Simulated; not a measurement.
# In31O48 at 3 levels of theory: results, times and hardware

The system is a supercell of composition In31O48 with a charge of −1 per cell. A run at the HSE06 level (79 atoms, 1×1×1 shifted k mesh) took 2.3 min, on one NVIDIA GB300 GPU and 8 threads of an Arm Neoverse V2. Every run below took under five minutes.

Cell: 79 atoms, edges of 10.289 Å, angles of 90°, 13.79 Å³ per atom. Single points with forces, computed with an electronic-structure code. Settings: a 1×1×1 k mesh; no spin polarisation. Hardware for each run: one NVIDIA H100 GPU and 4 threads of an AMD EPYC 7R13 (Zen 3).
- PBE (plane waves to 420 eV with PAW (an earlier set); started from an earlier run): 8.5 s; no gap, largest force 0.013 eV/Å
- r²SCAN (plane waves to 500 eV with PAW (an earlier set)): 14 s; no gap, largest force 0.211 eV/Å

No ratio is drawn from the two times, since the runs differ in settings.

Another structure of this composition: 79 atoms, edges of 10.161 Å, angles of 90°, 13.28 Å³ per atom. Single point with forces, populations and analysis of states, computed with an electronic-structure code. Settings: plane waves to 420 eV with PAW; a 1×1×1 shifted k mesh; spin-polarised; symmetry off. HSE06 took 2.3 min on one NVIDIA GB300 GPU and 8 threads of an Arm Neoverse V2. Result: gap 0.64 eV, largest force 1.146 eV/Å, net moment 2.00 μB.

The forces show that the atoms are well away from equilibrium.

The HSE06 run was launched with `dft run in.yaml --threads 8 --pin off --max-ram 118750MiB --runs-dir r --events-out ev --progress --plain --backend cuda --devices 0,`.

Times are wall-clock times, each measured once on a host shared with other jobs, which makes it rough. Other jobs may have used the GPU too. The times of the program are those of a development build of December 2026. With spin, its times can include a search for a lower state. Gaps lie between the cell's highest filled and lowest empty level on the k mesh. The 1×1×1 mesh is coarse, and a denser one would cost more. The results hold for the settings shown, and need not be converged.
